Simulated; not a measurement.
In3Ga3Al2N8 at 2 levels of theory: results, times and hardware

The system is a crystal of composition In3Ga3Al2N8. A relaxation of cell and atoms at the r²SCAN level (16 atoms, 6×6×6 k mesh) finished in 8.6 min, on 2 threads of an Arm Neoverse V1. Every run below took under ten minutes.

Starting cell: 16 atoms, space group F222, edges of 6.575 Å, angles of 60°, 12.56 Å³ per atom. Relaxation of cell and atoms, run with an electronic-structure code. Settings: plane waves to 500 eV with PAW; a 6×6×6 k mesh; no spin polarisation. r²SCAN took 8.6 min on 2 threads of an Arm Neoverse V1. Result: relaxed volume 12.59 Å³/atom, gap 1.41 eV.

Starting cell: 16 atoms, space group F222, edges of 6.572 Å, angles of 60°, 12.55 Å³ per atom. Relaxation of cell and atoms, computed with an electronic-structure code. Settings: plane waves to 420 eV with PAW; an 8×8×8 k mesh; no spin polarisation. PBEsol took 6.0 min on 2 threads of a virtual AMD Turin (Zen 5). Result: relaxed volume 12.57 Å³/atom, gap 0.99 eV.

The r²SCAN run was launched with:
    dft run input.yaml --threads 2 --pin off --max-ram 5120MiB --backend cpu --events-out ev --progress --plain --runs-dir out

Times are wall-clock times, each measured once on a shared host, where other jobs can slow it. The times of the program are those of a development build of December 2026. Gaps are read on the k mesh, which can miss the band edges. Results belong to these settings; their convergence is not shown here.
